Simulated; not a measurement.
# The cost of calculations on CH2F2OSi

CH2F2OSi (SMILES FC[O+]=[Si]F) has 7 atoms, and is taken here with a charge of +1 and with spin multiplicity 2. A run at the r²SCAN-D4/def2-SVP level (84 basis functions) took 1.2 s, on 2 threads of an Intel Xeon 6975P-C (Granite Rapids). Every run below took under ten seconds.

Neighbour distances include: Si–F 1.57 Å, Si–O 1.58 Å, C–F 1.33 Å, C–O 1.39 Å. Single points, computed with an electronic-structure code. Settings: unrestricted. Each run used 2 threads of an Intel Xeon 6975P-C (Granite Rapids).

| Method | Basis | Energy (hartree) | Wall time | Notes |
| --- | --- | --- | --- | --- |
| r²SCAN-D4 | def2-SVP (84 functions) | −602.90818 | 1.2 s | no search from other starts |
| HF | STO-3G (31 functions) | −593.88324 | 0.20 s |  |

No ratio is drawn from the two times, since the runs differ in settings.

The r²SCAN-D4/def2-SVP run was launched with `dft run input.yaml --threads 2 --pin off --max-ram 4350MiB --events-out events.jsonl --progress --plain --runs-dir runs`.

Times are wall-clock times, each measured once on a shared host, where other jobs can slow it. The program was a development build of December 2026, and later builds may differ in speed. Unless noted, its times include a search for a lower state from other starts. Results belong to these settings; their convergence is not shown here.
